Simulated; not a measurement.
# C5H5FN2O: results and run times by method

C5H5FN2O (SMILES O=Cc1cnc(CF)[nH]1) has 14 atoms, and is taken here as neutral and with spin multiplicity 1. A run at the CCSD(T)/def2-SVP level (151 basis functions) needed 2.6 min, on 2 threads of an Intel Xeon at 2.5 GHz (Skylake/Cascade Lake).

Neighbour distances include: C–F 1.38 Å, C–O 1.22 Å, C–N 1.32 to 1.38 Å, C–C 1.39 to 1.50 Å. Single points, computed with an electronic-structure code. Each one ran with 2 threads of an Intel Xeon at 2.5 GHz (Skylake/Cascade Lake).
- MP2 (def2-TZVPP, 349 functions; 9 frozen orbitals): 62 s; energy −477.28962 hartree, correlation energy −1.66146 hartree
- CCSD(T) (def2-SVP, 151 functions; 9 frozen orbitals): 2.6 min; energy −476.49506 hartree, correlation energy −1.42131 hartree

No ratio is drawn from the two times, since the runs differ in settings.

Another geometry was used too. Neighbour distances include: C–F 1.37 Å, C–O 1.21 Å, C–N 1.32 to 1.38 Å, C–C 1.38 to 1.49 Å. Single point, run with an electronic-structure code. Settings: def2-SVP (151 functions); no search from other starts. r²SCAN-D4 took 8.1 s on 2 threads of an Intel Xeon at 2.5 GHz (Skylake/Cascade Lake). Result: energy −477.49947 hartree, HOMO–LUMO gap 3.81 eV.

The CCSD(T)/def2-SVP run was launched with `dft run input.yaml --threads 2 --pin off --max-ram 5220MiB --events-out events.jsonl --progress --plain --runs-dir runs`.

Times are wall-clock times, each measured once on a host shared with other jobs, which makes it rough. The times of the program are those of a development build of December 2026. Unless noted, its times include a search for a lower state from other starts. Results belong to these settings; their convergence is not shown here.
